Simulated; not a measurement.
C7H20InN: results and run times by method

C7H20InN has 29 atoms, and is taken here as neutral and with spin multiplicity 1. A run at the RPA@PBE/def2-SVP level (238 basis functions) needed 16 s, on 4 threads of an Arm Neoverse V1, building on an earlier run. Every run below took under a minute.

Neighbour distances include: In–N 2.41 Å, In–C 2.21 Å, C–N 1.47 Å, C–C 1.53 Å. Single points, run with an electronic-structure code. Settings: no search from other starts. Each one ran with 4 threads of an Arm Neoverse V1.

Method     Basis                      Energy (hartree)  Correlation energy (hartree)  HOMO–LUMO gap (eV)  Wall time  Notes
PBE-D4     def2-SVP (238 functions)   −522.94562        –                             4.40                4.8 s      core potential; started from an earlier run
r²SCAN-D4  def2-TZVP (418 functions)  −523.64225        –                             4.75                18 s       core potential; started from an earlier run
HF         STO-3G (87 functions)      −6010.16379       –                             16.03               1.0 s
PBE0-D4    def2-SVP (238 functions)   −523.01630        –                             6.43                8.0 s      core potential; started from an earlier run
PBE-QIDH   def2-TZVP (418 functions)  −523.10036        –                             –                   33 s       12 frozen orbitals; core potential; started from an earlier run
MP2        def2-SVP (238 functions)   −521.41502        −1.31050                      –                   8.0 s      12 frozen orbitals; core potential; started from an earlier run
RPA@PBE    def2-SVP (238 functions)   −522.24270        −2.21293                      –                   16 s       12 frozen orbitals; core potential; started from an earlier run

No ratio to PBE-D4/def2-SVP is drawn for the higher levels, because of different settings or a start from an earlier run.

The RPA@PBE/def2-SVP run was launched with:
    dft run in.yaml --threads 4 --pin off --events-out ev --progress --plain --max-ram 6963MiB

Times are wall-clock times, each measured once on a shared host, where other jobs can slow it. The times of the program are those of a development build of December 2026. Results belong to these settings; their convergence is not shown here.
